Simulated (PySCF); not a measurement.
The cost of calculations on C7H4ClFO

C7H4ClFO (SMILES O=C(Cl)c1ccc(F)cc1) has 14 atoms, and is taken here as neutral and with spin multiplicity 1. An NMR calculation at the PBE0/pcSseg-2 level (423 basis functions) took 2.8 min in PySCF, on 2 threads of an AMD EPYC. Every run below took under five minutes.

Neighbour distances include: C–Cl 1.79 Å, C–F 1.33 Å, C–O 1.19 Å, C–C 1.38 to 1.47 Å. NMR calculations, run with PySCF 2.14.0 (with in-house routines). Settings: pcSseg-2 (423 functions); density fitting. Each one ran with 2 threads of an AMD EPYC.

Method   Mean C shielding (ppm)  Mean H shielding (ppm)  HOMO–LUMO gap (eV)  Wall time  Notes
KT3      46.0                    23.88                   3.95                2.6 min
B97-2    39.6                    23.65                   5.50                2.8 min
PBE0     37.4                    23.46                   5.78                2.8 min    also field gradients and fields on a grid
ωB97X-D  35.9                    23.55                   9.22                3.6 min

With matching settings and hardware, ωB97X-D took about 1.4 times as long as KT3. No ratio to KT3 is drawn for PBE0, since the runs differ in settings.

Times are wall-clock times, each measured once on a shared host, where other jobs can slow it. The results hold for the settings shown, and need not be converged.
